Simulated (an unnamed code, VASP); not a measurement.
How long does HSE06 take for Cs2NaMnF6?

The system is a crystal of composition Cs2NaMnF6. A run at the HSE06 level (10 atoms, 2×2×2 k mesh) finished in 36 s in the unnamed code, on 2 threads of an Intel Xeon 6975P-C (Granite Rapids).

Cell: 10 atoms, space group Fm-3m, edges of 6.225 Å, angles of 60°, 17.05 Å³ per atom. Single point with forces, stress, DOS, Bader charges, populations and fields on a grid, computed with the unnamed code. Settings: plane waves to 420 eV with PAW; a 2×2×2 k mesh; no spin polarisation. HSE06 took 36 s on 2 threads of an Intel Xeon 6975P-C (Granite Rapids). Result: no gap, pressure −0.6 GPa, largest force 0.170 eV/Å.

Another cell: 10 atoms, space group Fm-3m, edges of 6.159 Å, angles of 60°, 16.52 Å³ per atom. Single point with forces and stress, computed with VASP 6.6.1. Settings: plane waves to 660 eV with PAW (Cs_sv, F, Mn_pv, Na_pv); a 7×7×7 k mesh; no spin polarisation; r²SCAN+U (U = 3.64 eV on Mn). Result: no gap, pressure 1.6 GPa, largest force 0.963 eV/Å.

The forces show that the atoms are well away from equilibrium.

The HSE06 run was launched with:
    dft run input.yaml --threads 2 --pin off --max-ram 5120MiB --backend cpu --events-out ev --progress --plain --runs-dir out

Times are wall-clock times, each measured once on a shared host, where other jobs can slow it. The times of the unnamed code are those of a development build of December 2026. The 2×2×2 mesh is coarse, and a denser one would cost more. Results belong to these settings; their convergence is not shown here.
